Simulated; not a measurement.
# AlH3S2: results and run times by method

AlH3S2 has 6 atoms, and is taken here as neutral and with spin multiplicity 1. A run at the CCSD(T)/def2-TZVPP level (168 basis functions) finished in 18 s, on 2 threads of an Arm Neoverse V2.

Neighbour distances: S–S 2.19 Å, Al–S 2.15 Å, Al–H 1.56 Å, H–H 0.76 Å. No bond of normal length joins AlHS2 and H2, which come within 2.14 Å. Single points, run with an electronic-structure code. Settings: def2-TZVPP (168 functions). Each one ran with 2 threads of an Arm Neoverse V2.

| Method | Energy (hartree) | Correlation energy (hartree) | HOMO–LUMO gap (eV) | Wall time | Notes |
| --- | --- | --- | --- | --- | --- |
| PBE-D4 | −1040.18792 | – | – | 1.6 s |  |
| r²SCAN-D4 | −1040.58336 | – | – | 3.8 s |  |
| B3LYP-D4 | −1040.73055 | – | – | 2.2 s |  |
| PBE0-D4 | −1040.27315 | – | 4.68 | 2.1 s |  |
| ωB97M-V | −1040.59574 | – | – | 8.0 s |  |
| CCSD(T) | −1039.27572 | −0.51216 | – | 18 s | 15 frozen orbitals |

At the same numerical settings on the same kind of machine, r²SCAN-D4 took about 2.4 times as long as PBE-D4, ωB97M-V about 5.0 times and CCSD(T) about 11 times.

The CCSD(T) run was launched with `dft run in.yaml --threads 2 --pin off --events-out ev --progress --plain --max-ram 4352MiB`.

Each time is the wall time of a single run on a shared host, where other jobs can slow it. The times of the program are those of a development build of December 2026. Unless noted, its times include a search for a lower state from other starts. The results hold for the settings shown, and need not be converged.
